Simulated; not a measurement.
# Timings for CH3F3Zr: PBE, PBE0 and more

CH3F3Zr has 8 atoms, and is taken here with a charge of +1 and with spin multiplicity 2. A run at the PBE0-D4/def2-TZVP level (182 basis functions) took 3.4 s, on 4 threads of an Arm Neoverse V2, building on an earlier run. Every run below took under ten seconds.

Neighbour distances: Zr–F 1.90 Å, Zr–C 2.20 Å, C–H 1.10 Å. Single points, run with an electronic-structure code. Settings: def2-TZVP (182 functions); unrestricted; no search from other starts; core potential; started from an earlier run. Each one ran with 4 threads of an Arm Neoverse V2.
- PBE-D4: 2.6 s; energy −386.20463 hartree
- r²SCAN-D4: 6.5 s; energy −386.40602 hartree
- PBE0-D4: 3.4 s; energy −386.16894 hartree

No ratio to PBE-D4 is drawn for r²SCAN-D4 or PBE0-D4, because of a start from an earlier run.

The PBE0-D4 run was launched with `dft run in.yaml --threads 4 --pin off --events-out ev --progress --plain --max-ram 3916MiB`.

Each time is the wall time of a single run on a host shared with other jobs, which makes it rough. The times of the program are those of a development build of December 2026. The results hold for the settings shown, and need not be converged.
